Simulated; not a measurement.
# C2H3LiMgSi: results and run times by method

C2H3LiMgSi has 8 atoms, and is taken here as neutral and with spin multiplicity 1. A run at the r²SCAN-D4/def2-SVP level (88 basis functions) needed 1.6 s, on 2 threads of an Intel Xeon Platinum 8259CL (Cascade Lake). Every run below took under ten seconds.

Neighbour distances include: Mg–Si 2.51 Å, Si–C 1.76 Å, Li–Mg 2.65 Å, C–C 1.32 Å. Single points, run with an electronic-structure code. Each run used 2 threads of an Intel Xeon Platinum 8259CL (Cascade Lake).

| Method | Basis | Energy (hartree) | Wall time | Notes |
| --- | --- | --- | --- | --- |
| r²SCAN-D4 | def2-SVP (88 functions) | −574.61087 | 1.6 s | no search from other starts |
| HF | STO-3G (36 functions) | −566.40337 | 0.28 s |  |

No cost ratio is given, since the runs differ in settings.

The r²SCAN-D4/def2-SVP run was launched with `dft run input.yaml --threads 2 --pin off --max-ram 4350MiB --events-out events.jsonl --progress --plain --runs-dir runs`.

Times are wall-clock times, each measured once on a shared host, where other jobs can slow it. The program was a development build of December 2026, and later builds may differ in speed. Unless noted, its times include a search for a lower state from other starts. Results belong to these settings; their convergence is not shown here.
